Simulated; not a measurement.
# VSi127C128 at 2 levels of theory: results, times and hardware

The system is a supercell of composition VSi127C128 with a charge of +1 per cell. A run at the HSE06 level (256 atoms, 1×1×1 shifted k mesh) needed 3.1 min, on one NVIDIA GB200 GPU and 8 threads of an Arm Neoverse V2.

Cell: 256 atoms, edges of 12.312, 10.663 and 20.152 Å, angles of 90°, 10.33 Å³ per atom. Single point with forces, populations and analysis of states, computed with an electronic-structure code. Settings: plane waves to 420 eV with PAW; a 1×1×1 shifted k mesh; no spin polarisation; symmetry off. HSE06 took 3.1 min on one NVIDIA GB200 GPU and 8 threads of an Arm Neoverse V2. Result: gap 2.32 eV, largest force 0.147 eV/Å.

Starting cell: 256 atoms, edges of 12.312, 10.663 and 20.152 Å, angles of 90°, 10.33 Å³ per atom. Its atoms' positions may differ from those above. Relaxation of the atoms, computed with an electronic-structure code. Further output: populations. Settings: plane waves to 420 eV with PAW; a 1×1×1 shifted k mesh; no spin polarisation; symmetry off. PBEsol took 12 s on one NVIDIA GB200 GPU and 8 threads of an Arm Neoverse V2. Result: gap 1.13 eV.

The HSE06 run was launched with `dft run in.yaml --threads 8 --pin off --max-ram 118750MiB --runs-dir r --events-out ev --progress --plain --backend cuda --devices 0, --max-vram 170GiB`.

Times are wall-clock times, each measured once on a shared host, where other jobs can slow it. Other jobs may have used the GPU too. The program was a development build of December 2026, and later builds may differ in speed. Gaps lie between the cell's highest filled and lowest empty level on the k mesh. Results belong to these settings; their convergence is not shown here.
